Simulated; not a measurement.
# AlBSnSiH2 at 2 levels of theory: results, times and hardware

AlBSnSiH2 has 6 atoms, and is taken here as neutral and with spin multiplicity 1. A run at the r²SCAN-D4/def2-SVP level (86 basis functions) finished in 1.6 s, on 1 thread of an Intel Xeon 6975P-C (Granite Rapids). Every run below took under ten seconds.

Neighbour distances include: Al–Sn 2.89 Å, B–Sn 2.11 Å, Al–Si 2.58 Å, B–Si 1.89 Å. Single points, run with an electronic-structure code. Each run used 1 thread of an Intel Xeon 6975P-C (Granite Rapids).

| Method | Basis | Energy (hartree) | HOMO–LUMO gap (eV) | Wall time | Notes |
| --- | --- | --- | --- | --- | --- |
| r²SCAN-D4 | def2-SVP (86 functions) | −771.99522 | 1.25 | 1.6 s | no search from other starts; core potential |
| HF | STO-3G (52 functions) | −6513.23520 | – | 0.80 s |  |

No ratio is drawn from the two times, since the runs differ in settings.

The r²SCAN-D4/def2-SVP run was launched with `dft run input.yaml --threads 1 --pin off --max-ram 2610MiB --events-out events.jsonl --progress --plain --runs-dir runs`.

Times are wall-clock times, each measured once on a shared host, where other jobs can slow it. The program was a development build of December 2026, and later builds may differ in speed. Unless noted, its times include a search for a lower state from other starts. The results hold for the settings shown, and need not be converged.
